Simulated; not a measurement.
# The cost of calculations on ScF2

The system is a crystal of composition ScF2. A run at the r²SCAN level (3 atoms, 10×10×10 k mesh) took 10 s, on 1 thread of an Intel Xeon Platinum 8375C (Ice Lake).

Starting cell: 3 atoms, space group P4/mmm, edges of 4.062, 4.062 and 3.374 Å, angles of 90°, 18.56 Å³ per atom. Relaxation of cell and atoms, computed with an electronic-structure code. Settings: plane waves to 420 eV with PAW; a 10×10×10 k mesh; no spin polarisation. PBE took 6.3 s on 3 threads of an Intel Xeon Platinum 8375C (Ice Lake). Result: relaxed volume 18.55 Å³/atom, no gap.

The cell is the same as at the start above. Single point with forces and stress, run with an electronic-structure code. Settings: plane waves to 500 eV with PAW; a 10×10×10 k mesh; no spin polarisation. r²SCAN took 10 s on 1 thread of an Intel Xeon Platinum 8375C (Ice Lake). Result: no gap, pressure −1.8 GPa.

The r²SCAN run was launched with `dft run input.yaml --threads 1 --pin off --max-ram 2560MiB --backend cpu --events-out ev --progress --plain --runs-dir out`.

Times are wall-clock times, each measured once on a host shared with other jobs, which makes it rough. The times of the program are those of a development build of December 2026. Results belong to these settings; their convergence is not shown here.
